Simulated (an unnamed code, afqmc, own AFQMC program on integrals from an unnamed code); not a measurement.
The cost of calculations on ScHOCl

ScHOCl has 4 atoms, and is taken here as neutral and with spin multiplicity 2. A run at the CCSD(T)/def2-QZVPP level (250 basis functions) took 30 s in the unnamed code, on one NVIDIA H100 GPU and 1 thread of an AMD EPYC 7R13 (Zen 3).

Neighbour distances: Sc–Cl 2.29 Å, Sc–O 1.82 Å, O–H 0.96 Å. Single points, run with the unnamed code. Settings: unrestricted.

Method    Basis                       Energy (hartree)  Correlation energy (hartree)  Wall time  Hardware                                           Notes
PBE       def2-TZVP (119 functions)   −1296.40660       –                             7.0 s      1 thread, AMD EPYC 7R13 (Zen 3)
r²SCAN    def2-TZVP (119 functions)   −1296.79465       –                             17 s       1 thread, AMD EPYC 7R13 (Zen 3)
B3LYP     def2-TZVP (119 functions)   −1296.92790       –                             8.5 s      1 thread, AMD EPYC 7R13 (Zen 3)
PBE0      def2-TZVP (119 functions)   −1296.47027       –                             11 s       1 thread, AMD EPYC 7R13 (Zen 3)
ωB97M-V   def2-TZVP (119 functions)   −1296.80046       –                             51 s       1 thread, AMD EPYC 7R13 (Zen 3)
B2PLYP    def2-TZVP (119 functions)   −1296.48320       –                             16 s       1 thread, AMD EPYC 7R13 (Zen 3)                    15 frozen orbitals
CCSD(T)   def2-TZVPP (151 functions)  −1295.42766       −0.53130                      11 s       1 × NVIDIA H100 + 1 thread, AMD EPYC 7R13 (Zen 3)  15 frozen orbitals
CCSD(T)   def2-QZVPP (250 functions)  −1295.49916       −0.57287                      30 s       1 × NVIDIA H100 + 1 thread, AMD EPYC 7R13 (Zen 3)  15 frozen orbitals
CCSDT(Q)  def2-SVP (68 functions)     −1294.94025       −0.39880                      25 s       1 × NVIDIA H100 + 1 thread, AMD EPYC 7R13 (Zen 3)  15 frozen orbitals

No ratio to PBE/def2-TZVP is drawn for the higher levels, because of different hardware or settings or searches for a lower state.

The geometry is the same as above. Single point, computed with afqmc (an in-house AFQMC program). Settings: def2-SVP (68 functions); unrestricted; 17 correlated electrons; integrals made beforehand. AFQMC/CISD (phaseless, with the CISD trial state; statistical error 0.26 millihartree) result: energy −1294.93952 hartree.

Neighbour distances at the start: Sc–Cl 2.22 Å, Sc–O 1.79 Å, O–H 0.96 Å. Geometry optimisation, run with the unnamed code. Settings: def2-SVP (68 functions); unrestricted. PBE0 took 39 s on one NVIDIA H100 GPU and 1 thread of an AMD EPYC 7R13 (Zen 3). Result: energy −1296.12073 hartree, dipole 3.10 D.

The CCSD(T)/def2-QZVPP run was launched with:
    dft run in.yaml --threads 1 --pin off --events-out ev --progress --plain --max-ram 15360MiB --backend cuda --devices 0, --max-vram 18GiB

Each time is the wall time of a single run on a shared host, where other jobs can slow it. Other jobs may have used the GPU too. The times of the unnamed code are those of a development build of December 2026. Unless noted, its times include a search for a lower state from other starts. The results hold for the settings shown, and need not be converged.
